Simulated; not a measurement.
CH3S2Si at 6 levels of theory: results, times and hardware

CH3S2Si (SMILES S=C[SiH]=[SH+]) has 7 atoms, and is taken here with a charge of +1 and with spin multiplicity 1. A run at the CCSD(T)/def2-TZVPP level (199 basis functions) finished in 57 s, on 2 threads of an Arm Neoverse V1. Every run below took under a minute.

Neighbour distances include: Si–S 2.02 Å, C–S 1.60 Å, Si–C 1.86 Å, S–H 1.38 Å. Single points, run with an electronic-structure code. Settings: def2-TZVPP (199 functions). Each run used 2 threads of an Arm Neoverse V1.

Method     Energy (hartree)  Correlation energy (hartree)  HOMO–LUMO gap (eV)  Wall time  Notes
PBE-D4     −1125.00235       –                             –                   3.1 s
r²SCAN-D4  −1125.42775       –                             –                   7.0 s
B3LYP-D4   −1125.59855       –                             –                   3.4 s
PBE0-D4    −1125.08838       –                             2.98                4.1 s
ωB97M-V    −1125.45091       –                             –                   12 s
CCSD(T)    −1124.05316       −0.68284                      –                   57 s       16 frozen orbitals

With matching settings and hardware, r²SCAN-D4 took about 2.3 times as long as PBE-D4, ωB97M-V about 3.8 times and CCSD(T) about 19 times.

The CCSD(T) run was launched with:
    dft run in.yaml --threads 2 --pin off --events-out ev --progress --plain --max-ram 4352MiB

Each time is the wall time of a single run on a shared host, where other jobs can slow it. The program was a development build of December 2026, and later builds may differ in speed. Unless noted, its times include a search for a lower state from other starts. The results hold for the settings shown, and need not be converged.
